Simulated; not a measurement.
What PBEsol and HSE06 cost for Cu32O15

The system is a supercell of composition Cu32O15 with a charge of +1 per cell. A run at the HSE06 level (47 atoms, 1×1×1 shifted k mesh) finished in 57 s, on one NVIDIA H100 GPU and 4 threads of an AMD EPYC 7R13 (Zen 3). Every run below took under a minute.

Cell: 47 atoms, edges of 8.445 Å, angles of 90°, 12.81 Å³ per atom. Single point with forces, populations and analysis of states, run with an electronic-structure code. Settings: plane waves to 420 eV with PAW; a 1×1×1 shifted k mesh; spin-polarised; symmetry off. HSE06 took 57 s on one NVIDIA H100 GPU and 4 threads of an AMD EPYC 7R13 (Zen 3). Result: gap 0.56 eV, largest force 0.190 eV/Å, net moment 1.00 μB.

At one k point in this cell, the results of HSE06 may be off.

Starting cell: 47 atoms, edges of 8.445 Å, angles of 90°, 12.81 Å³ per atom. Its atoms' positions may differ from those above. Relaxation of the atoms, run with an electronic-structure code. Further output: populations. Settings: plane waves to 420 eV with PAW; a 1×1×1 shifted k mesh; spin-polarised; symmetry off. PBEsol took 8.8 s on one NVIDIA H100 GPU and 4 threads of an AMD EPYC 7R13 (Zen 3). Result: gap 0.08 eV, net moment 0.96 μB.

The HSE06 run was launched with:
    dft run in.yaml --threads 4 --pin off --max-ram 42750MiB --runs-dir r --events-out ev --progress --plain --backend cuda --devices 0, --max-vram 37GiB

Each time is the wall time of a single run on a host shared with other jobs, which makes it rough. Other jobs may have used the GPU too. The times of the program are those of a development build of December 2026. With spin, its times can include a search for a lower state. Gaps lie between the cell's highest filled and lowest empty level on the k mesh. The 1×1×1 mesh is coarse, and a denser one would cost more. The results hold for the settings shown, and need not be converged.
